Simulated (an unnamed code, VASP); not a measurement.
# Mn2NiO4: results and run times by method

The system is a crystal of composition Mn2NiO4. A run at the r²SCAN level (14 atoms, 7×7×7 k mesh) needed 14 min in VASP, with 1 MPI rank on an Intel Xeon Platinum 8375C (Ice Lake).

Starting cell: 14 atoms, space group Fd-3m, edges of 5.880 Å, angles of 60°, 10.27 Å³ per atom. Relaxation of cell and atoms, run with the unnamed code. Further output: populations. Settings: plane waves to 420 eV with PAW; an 8×8×8 k mesh; spin-polarised; PBE. Result: relaxed volume 10.27 Å³/atom, no gap, net moment 10.94 μB.

Another cell: 14 atoms, space group Fd-3m, edges of 5.663 Å, angles of 60°, 9.18 Å³ per atom. Single point with forces, stress and fields on a grid, computed with VASP 6.6.1. Settings: plane waves to 520 eV with PAW (Mn_pv, Ni, O); a 7×7×7 k mesh; no spin polarisation. r²SCAN took 14 min with 1 MPI rank on an Intel Xeon Platinum 8375C (Ice Lake). Result: no gap, pressure 0.4 GPa, largest force 3.555 eV/Å.

The forces show that the atoms are well away from equilibrium. The time of r²SCAN includes a first step with PBE, which took 3.3 min.

Each step of the r²SCAN run was launched with `mpirun -np 1 vasp_std > vasp.out`.

Times are wall-clock times, each measured once on a shared host, where other jobs can slow it. Results belong to these settings; their convergence is not shown here.
